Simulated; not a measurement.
# GaSi2HF at 2 levels of theory: results, times and hardware

GaSi2HF (SMILES [F][Ga+][Si]#[SiH]) has 5 atoms, and is taken here with a charge of +1 and with spin multiplicity 1. A run at the r²SCAN-D4/def2-SVP level (87 basis functions) finished in 1.6 s, on 2 threads of an Arm Neoverse V2.

Neighbour distances: Ga–Si 2.76 Å, Ga–F 1.76 Å, Si–Si 2.23 Å, Si–H 1.49 Å. Single points, run with an electronic-structure code. Each one ran with 2 threads of an Arm Neoverse V2.

| Method | Basis | Energy (hartree) | HOMO–LUMO gap (eV) | Wall time | Notes |
| --- | --- | --- | --- | --- | --- |
| r²SCAN-D4 | def2-SVP (87 functions) | −2603.33739 | 1.06 | 1.6 s | no search from other starts |
| HF | STO-3G (42 functions) | −2570.37864 | – | 0.58 s |  |

No cost ratio is given, since the runs differ in settings.

The r²SCAN-D4/def2-SVP run was launched with `dft run input.yaml --threads 2 --pin off --max-ram 4350MiB --events-out events.jsonl --progress --plain --runs-dir runs`.

Times are wall-clock times, each measured once on a shared host, where other jobs can slow it. The program was a development build of December 2026, and later builds may differ in speed. Unless noted, its times include a search for a lower state from other starts. Results belong to these settings; their convergence is not shown here.
